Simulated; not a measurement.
BGeH5O2: results and run times by method

BGeH5O2 (SMILES [BH2-]=[OH+].[H][O+]=[Ge-][H]) has 9 atoms, and is taken here as neutral and with spin multiplicity 1. A run at the r²SCAN-D4/def2-SVP level (99 basis functions) took 1.6 s, on 2 threads of an Intel Xeon Platinum 8488C (Sapphire Rapids).

Neighbour distances include: Ge–O 1.77 Å, B–O 1.33 Å, Ge–H 1.78 Å, O–H 0.95 to 0.96 Å. No bond of normal length joins BH3O and GeH2O, which come within 2.18 Å. Single points, computed with an electronic-structure code. Hardware for each run: 2 threads of an Intel Xeon Platinum 8488C (Sapphire Rapids).

Method     Basis                    Energy (hartree)  HOMO–LUMO gap (eV)  Wall time  Notes
r²SCAN-D4  def2-SVP (99 functions)  −2254.82295       4.00                1.6 s      no search from other starts
HF         STO-3G (38 functions)    −2226.67808       –                   0.24 s

No ratio is drawn from the two times, since the runs differ in settings.

The r²SCAN-D4/def2-SVP run was launched with:
    dft run input.yaml --threads 2 --pin off --max-ram 4350MiB --events-out events.jsonl --progress --plain --runs-dir runs

Times are wall-clock times, each measured once on a host shared with other jobs, which makes it rough. The program was a development build of December 2026, and later builds may differ in speed. Unless noted, its times include a search for a lower state from other starts. Results belong to these settings; their convergence is not shown here.
